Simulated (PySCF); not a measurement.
# How long does B3LYP take for C4H4GeO2?

C4H4GeO2 (SMILES O=CC(=O)C#[C][GeH3]) has 11 atoms, and is taken here as neutral and with spin multiplicity 1. An NMR calculation at the B3LYP/pcSseg-1 level (163 basis functions) needed 22 s in PySCF, on 1 thread of an Arm Neoverse V2. Every run below took under a minute.

Neighbour distances include: Ge–C 1.91 Å, C–O 1.20 to 1.21 Å, C–C 1.22 to 1.53 Å, Ge–H 1.53 Å. NMR calculations, run with PySCF 2.14.0 (with in-house routines). Settings: pcSseg-1 (163 functions); density fitting. Hardware for each run: 1 thread of an Arm Neoverse V2.

| Method | Mean C shielding (ppm) | Mean H shielding (ppm) | HOMO–LUMO gap (eV) | Wall time |
| --- | --- | --- | --- | --- |
| B97-D | 38.1 | 25.81 | 2.12 | 23 s |
| KT2 | 46.7 | 25.63 | 2.26 | 22 s |
| B3LYP | 32.7 | 25.87 | 4.17 | 22 s |
| B97-2 | 40.4 | 25.87 | 4.28 | 20 s |
| ωB97X-D | 38.0 | 25.89 | 8.37 | 27 s |

On like hardware and at like settings, B3LYP took about as long as B97-D.

Each time is the wall time of a single run on a shared host, where other jobs can slow it. The results hold for the settings shown, and need not be converged.
